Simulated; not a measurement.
# Ca3RhTl at 2 levels of theory: results, times and hardware

The system is a crystal of composition Ca3RhTl. A run at the r²SCAN level (5 atoms, 6×6×6 k mesh) finished in 23 s, on 1 thread of an Intel Xeon at 2.7 GHz. Every run below took under five minutes.

Cell: 5 atoms, space group Pm-3m, edges of 5.480 Å, angles of 90°, 32.91 Å³ per atom. Single points with forces and stress, computed with an electronic-structure code. Settings: a 6×6×6 k mesh; no spin polarisation. Each run used 1 thread of an Intel Xeon at 2.7 GHz.
- PBE (plane waves to 420 eV with PAW; also bands on a path, DOS, Bader charges, populations and fields on a grid): 1.7 min; no gap, pressure 0.0 GPa
- r²SCAN (plane waves to 500 eV with PAW): 23 s; no gap, pressure −0.9 GPa

No ratio is drawn from the two times, since the runs differ in settings.

The r²SCAN run was launched with `dft run input.yaml --threads 1 --pin off --max-ram 2560MiB --backend cpu --events-out ev --progress --plain --runs-dir out`.

Times are wall-clock times, each measured once on a host shared with other jobs, which makes it rough. The program was a development build of December 2026, and later builds may differ in speed. The results hold for the settings shown, and need not be converged.
